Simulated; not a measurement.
# Timings for Al31BiN32: r²SCAN and HSE06

The system is a supercell of composition Al31BiN32. A run at the HSE06 level (64 atoms, 1×1×1 shifted k mesh) finished in 1.8 min, on 7 threads of an Arm Neoverse V2.

Cell: 64 atoms, edges of 8.755 Å, angles of 90°, 10.49 Å³ per atom. Single points with forces, populations and analysis of states, run with an electronic-structure code. Settings: a 1×1×1 shifted k mesh; no spin polarisation; symmetry off. Each one ran with 7 threads of an Arm Neoverse V2.

| Method | Basis | Gap (eV) | Largest force (eV/Å) | Wall time |
| --- | --- | --- | --- | --- |
| r²SCAN | PAW, 500 eV | 1.91 | 0.100 | 19 s |
| HSE06 | PAW, 420 eV | 2.33 | 0.187 | 1.8 min |

No ratio is drawn from the two times, since the runs differ in settings.

The HSE06 run was launched with `dft run in.yaml --threads 7 --pin off --max-ram 13300MiB --runs-dir r --events-out ev --progress --plain`.

Each time is the wall time of a single run on a shared host, where other jobs can slow it. The times of the program are those of a development build of December 2026. Gaps lie between the cell's highest filled and lowest empty level on the k mesh. The 1×1×1 mesh is coarse, and a denser one would cost more. Results belong to these settings; their convergence is not shown here.
